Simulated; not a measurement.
# Timings for EuCo: PBE and HSE06

The system is a crystal of composition EuCo. A run at the HSE06 level (2 atoms, 6×6×6 k mesh) took 90 s, on 2 threads of an Arm Neoverse V2, building on an earlier run. Every run below took under five minutes.

Cell: 2 atoms, space group Pm-3m, edges of 3.557 Å, angles of 90°, 22.49 Å³ per atom. Single points with forces, stress and populations, computed with an electronic-structure code. Settings: plane waves to 420 eV with PAW. Hardware for each run: 2 threads of an Arm Neoverse V2.

| Method | k mesh | Gap (eV) | Pressure (GPa) | Net moment (μB) | Wall time | Notes |
| --- | --- | --- | --- | --- | --- | --- |
| PBE+U | 8×8×8 | none | −7.3 | – | 4.3 s | U = 6 eV on Eu; no spin polarisation |
| HSE06 | 6×6×6 | none | 4.2 | 5.73 | 90 s | spin-polarised; started from an earlier run; also fields on a grid |

No ratio is drawn from the two times, since the runs differ in settings.

The HSE06 run was launched with `dft run input.yaml --threads 2 --pin off --max-ram 2662MiB --backend cpu --events-out ev --progress --plain --runs-dir out`.

Times are wall-clock times, each measured once on a shared host, where other jobs can slow it. The times of the program are those of a development build of December 2026. With spin, its times can include a search for a lower state. Results belong to these settings; their convergence is not shown here.
